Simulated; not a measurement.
# VN4H12Br2 at 3 levels of theory: results, times and hardware

VN4H12Br2 has 19 atoms, and is taken here as neutral and with spin multiplicity 4, which need not be its ground state. A run at the PBE0-D4/def2-TZVP level (337 basis functions) took 42 s, on 4 threads of an AMD EPYC 7R43 (Zen 3). Every run below took under a minute.

Neighbour distances: V–Br 2.41 Å, V–N 2.18 to 2.22 Å, N–H 1.02 to 1.03 Å. Single points, run with an electronic-structure code. Settings: def2-TZVP (337 functions); unrestricted; no search from other starts. Each run used 4 threads of an AMD EPYC 7R43 (Zen 3).

| Method | Energy (hartree) | Wall time | Notes |
| --- | --- | --- | --- |
| PBE-D4 | −6317.59910 | 15 s | started from an earlier run |
| r²SCAN-D4 | −6318.70126 | 27 s | started from an earlier run |
| PBE0-D4 | −6317.82469 | 42 s |  |

No ratio to PBE-D4 is drawn for r²SCAN-D4 or PBE0-D4, because of different settings or a start from an earlier run.

The PBE0-D4 run was launched with `dft run in.yaml --threads 4 --pin off --events-out ev --progress --plain --max-ram 9574MiB`.

Each time is the wall time of a single run on a host shared with other jobs, which makes it rough. The program was a development build of December 2026, and later builds may differ in speed. Results belong to these settings; their convergence is not shown here.
